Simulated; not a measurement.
# The cost of calculations on AlBSiH3OF

AlBSiH3OF has 8 atoms, and is taken here as neutral and with spin multiplicity 1. A run at the r²SCAN-D4/def2-SVP level (93 basis functions) took 3.3 s, on 1 thread of an Arm Neoverse V1. Every run below took under ten seconds.

Neighbour distances include: Al–Si 2.53 Å, Si–F 1.63 Å, Si–O 1.59 Å, Al–O 1.83 Å. Single points, run with an electronic-structure code. Hardware for each run: 1 thread of an Arm Neoverse V1.
- r²SCAN-D4 (def2-SVP, 93 functions; no search from other starts): 3.3 s; energy −733.25314 hartree, HOMO–LUMO gap 3.98 eV
- HF (STO-3G, 36 functions): 0.24 s; energy −722.64283 hartree

No cost ratio is given, since the runs differ in settings.

The r²SCAN-D4/def2-SVP run was launched with `dft run input.yaml --threads 1 --pin off --max-ram 2610MiB --events-out events.jsonl --progress --plain --runs-dir runs`.

Times are wall-clock times, each measured once on a host shared with other jobs, which makes it rough. The program was a development build of December 2026, and later builds may differ in speed. Unless noted, its times include a search for a lower state from other starts. The results hold for the settings shown, and need not be converged.
